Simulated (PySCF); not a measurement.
# C6H7NS: results and run times by method

C6H7NS (SMILES CSC=CC=CC#N) has 15 atoms, and is taken here as neutral and with spin multiplicity 1. An NMR calculation at the mPW1PW91/pcSseg-1 level (178 basis functions) needed 22 s in PySCF, on 1 thread of an Intel Xeon at 2.8 GHz. Every run below took under a minute.

Neighbour distances: C–S 1.73 to 1.81 Å, C–N 1.15 Å, C–C 1.35 to 1.44 Å, C–H 1.08 to 1.09 Å. NMR calculation, run with PySCF 2.14.0 (with in-house routines). Settings: pcSseg-1 (178 functions); density fitting; continuum solvent, benzene. mPW1PW91 took 22 s on 1 thread of an Intel Xeon at 2.8 GHz. Result: mean C shielding 73.2 ppm, mean H shielding 26.87 ppm, HOMO–LUMO gap 4.13 eV.

The geometry is the same as above. Single point, computed with PySCF 2.14.0 (with in-house routines). Settings: 6-311G** (194 functions); density fitting; continuum solvent, benzene. BP86 took 12 s on 1 thread of an Intel Xeon at 2.8 GHz. Result: energy −685.86629 hartree, HOMO–LUMO gap 2.46 eV, dipole 7.37 D.

Each time is the wall time of a single run on a host shared with other jobs, which makes it rough. Results belong to these settings; their convergence is not shown here.
